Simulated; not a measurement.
# Hf17O31: results and run times by method

The system is a supercell of composition Hf17O31 with a charge of +3 per cell. A run at the HSE06 level (48 atoms, 1×1×1 shifted k mesh) needed 57 s, on one NVIDIA H100 GPU and 4 threads of an AMD EPYC 7R13 (Zen 3). Every run below took under a minute.

Cell: 48 atoms, edges of 10.192, 10.353 and 5.271 Å, angles of 90°, 99.6° and 90°, 11.42 Å³ per atom. Single points with forces, populations and analysis of states, computed with an electronic-structure code. Settings: a 1×1×1 shifted k mesh; spin-polarised; symmetry off. Each run used one NVIDIA H100 GPU and 4 threads of an AMD EPYC 7R13 (Zen 3).

| Method | Basis | Gap (eV) | Largest force (eV/Å) | Net moment (μB) | Wall time |
| --- | --- | --- | --- | --- | --- |
| r²SCAN | PAW, 500 eV | 0.88 | 0.368 | 1.00 | 18 s |
| HSE06 | PAW, 420 eV | 1.47 | 0.439 | 1.00 | 57 s |

No ratio is drawn from the two times, since the runs differ in settings. At one k point in this cell, the results of HSE06 may be off.

The HSE06 run was launched with `dft run in.yaml --threads 4 --pin off --max-ram 61750MiB --runs-dir r --events-out ev --progress --plain --backend cuda --devices 0, --max-vram 37GiB`.

Each time is the wall time of a single run on a shared host, where other jobs can slow it. Other jobs may have used the GPU too. The program was a development build of December 2026, and later builds may differ in speed. With spin, its times can include a search for a lower state. Gaps lie between the cell's highest filled and lowest empty level on the k mesh. The 1×1×1 mesh is coarse, and a denser one would cost more. Results belong to these settings; their convergence is not shown here.
